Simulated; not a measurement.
# Timings for AlSiH4OI: r²SCAN, CCSD(T) and more

AlSiH4OI (SMILES [AlH2][O][SiH2]I) has 8 atoms, and is taken here as neutral and with spin multiplicity 1. A run at the CCSD(T)/def2-SVP level (96 basis functions) took 13 s, on 1 thread of an Arm Neoverse V1.

Neighbour distances include: Si–I 2.48 Å, Si–O 1.64 Å, Al–O 1.71 Å, Si–H 1.48 Å. Single points, run with an electronic-structure code. Settings: core potential. Hardware for each run: 1 thread of an Arm Neoverse V1.
- PBE0 (def2-TZVPD, 221 functions; also forces): 19 s; energy −907.12893 hartree, HOMO–LUMO gap 6.15 eV, dipole 1.64 D
- MP2 (def2-TZVPP, 221 functions; 15 frozen orbitals): 11 s; energy −905.83316 hartree, correlation energy −0.93119 hartree
- CCSD(T) (def2-SVP, 96 functions; 15 frozen orbitals): 13 s; energy −905.11230 hartree, correlation energy −0.51026 hartree

No ratio to PBE0/def2-TZVPD is drawn for MP2/def2-TZVPP or CCSD(T)/def2-SVP, since the runs differ in settings.

Another geometry was used too. Neighbour distances include: Si–I 2.45 Å, Si–O 1.63 Å, Al–O 1.67 Å, Si–H 1.45 Å. Single point, computed with an electronic-structure code. Settings: def2-SVP (96 functions); no search from other starts; core potential. r²SCAN-D4 took 3.9 s on 1 thread of an Arm Neoverse V1. Result: energy −907.16356 hartree.

The CCSD(T)/def2-SVP run was launched with `dft run input.yaml --threads 1 --pin off --max-ram 2610MiB --events-out events.jsonl --progress --plain --runs-dir runs`.

Each time is the wall time of a single run on a shared host, where other jobs can slow it. The times of the program are those of a development build of December 2026. Unless noted, its times include a search for a lower state from other starts. The results hold for the settings shown, and need not be converged.
